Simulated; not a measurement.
# The cost of calculations on C6H18Al3F3

C6H18Al3F3 has 30 atoms, and is taken here as neutral and with spin multiplicity 1. A run at the MP2/def2-SVP level (270 basis functions) needed 9.5 s, on 4 threads of an Arm Neoverse V2, building on an earlier run. Every run below took under a minute.

Neighbour distances: Al–F 1.83 Å, Al–C 1.94 Å, C–H 1.10 Å. Single points, run with an electronic-structure code. Settings: no search from other starts; started from an earlier run. Each run used 4 threads of an Arm Neoverse V2.

| Method | Basis | Energy (hartree) | Correlation energy (hartree) | HOMO–LUMO gap (eV) | Wall time | Notes |
| --- | --- | --- | --- | --- | --- | --- |
| PBE-D4 | def2-TZVP (498 functions) | −1265.90314 | – | 5.70 | 12 s |  |
| r²SCAN-D4 | def2-TZVP (498 functions) | −1266.60368 | – | 6.54 | 22 s |  |
| HF | def2-TZVP (498 functions) | −1262.40987 | – | 13.23 | 25 s |  |
| PBE0-D4 | def2-TZVP (498 functions) | −1266.02693 | – | 7.75 | 28 s |  |
| MP2 | def2-SVP (270 functions) | −1263.17322 | −1.63489 | – | 9.5 s | 24 frozen orbitals |

No ratio to PBE-D4/def2-TZVP is drawn for r²SCAN-D4/def2-TZVP, PBE0-D4/def2-TZVP or MP2/def2-SVP, because of different settings or a start from an earlier run.

The MP2/def2-SVP run was launched with `dft run in.yaml --threads 4 --pin off --events-out ev --progress --plain --max-ram 6963MiB`.

Times are wall-clock times, each measured once on a shared host, where other jobs can slow it. The times of the program are those of a development build of December 2026. Results belong to these settings; their convergence is not shown here.
